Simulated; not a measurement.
# Timings for C2H3FGa: HF and r²SCAN

C2H3FGa (SMILES C[C+](F)[Ga]) has 7 atoms, and is taken here with a charge of +1 and with spin multiplicity 3, which need not be its ground state. A run at the r²SCAN-D4/def2-SVP level (89 basis functions) finished in 1.2 s, on 2 threads of an Intel Xeon 6975P-C (Granite Rapids).

Neighbour distances: Ga–C 2.24 Å, C–F 1.35 Å, C–C 1.45 Å, C–H 1.10 Å. Single points, run with an electronic-structure code. Settings: unrestricted. Each run used 2 threads of an Intel Xeon 6975P-C (Granite Rapids).

| Method | Basis | Energy (hartree) | Wall time | Notes |
| --- | --- | --- | --- | --- |
| r²SCAN-D4 | def2-SVP (89 functions) | −2101.85529 | 1.2 s | no search from other starts |
| HF | STO-3G (36 functions) | −2075.29965 | 1.6 s |  |

No cost ratio is given, since the runs differ in settings.

The r²SCAN-D4/def2-SVP run was launched with `dft run input.yaml --threads 2 --pin off --max-ram 4350MiB --events-out events.jsonl --progress --plain --runs-dir runs`.

Times are wall-clock times, each measured once on a host shared with other jobs, which makes it rough. The program was a development build of December 2026, and later builds may differ in speed. Unless noted, its times include a search for a lower state from other starts. The results hold for the settings shown, and need not be converged.
